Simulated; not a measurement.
# How long does r²SCAN take for CHBrSiSn?

CHBrSiSn (SMILES C#[Si][Sn][Br]) has 5 atoms, and is taken here as neutral and with spin multiplicity 3, which need not be its ground state. A run at the r²SCAN-D4/def2-SVP level (95 basis functions) needed 14 s, on 1 thread of an Intel Xeon Platinum 8259CL (Cascade Lake). Every run below took under a minute.

Neighbour distances: Sn–Br 2.59 Å, Sn–Si 2.54 Å, Si–C 1.76 Å, C–H 1.08 Å. Single points, run with an electronic-structure code. Settings: unrestricted. Each one ran with 1 thread of an Intel Xeon Platinum 8259CL (Cascade Lake).
- r²SCAN-D4 (def2-SVP, 95 functions; no search from other starts; core potential): 14 s; energy −3116.14216 hartree
- HF (STO-3G, 60 functions): 22 s; energy −8831.42182 hartree

No cost ratio is given, since the runs differ in settings. ⟨S²⟩ of the unrestricted determinant reaches 3.27, against 2.00 for a pure spin state.

The r²SCAN-D4/def2-SVP run was launched with `dft run input.yaml --threads 1 --pin off --max-ram 2610MiB --events-out events.jsonl --progress --plain --runs-dir runs`.

Each time is the wall time of a single run on a shared host, where other jobs can slow it. The times of the program are those of a development build of December 2026. Unless noted, its times include a search for a lower state from other starts. The results hold for the settings shown, and need not be converged.
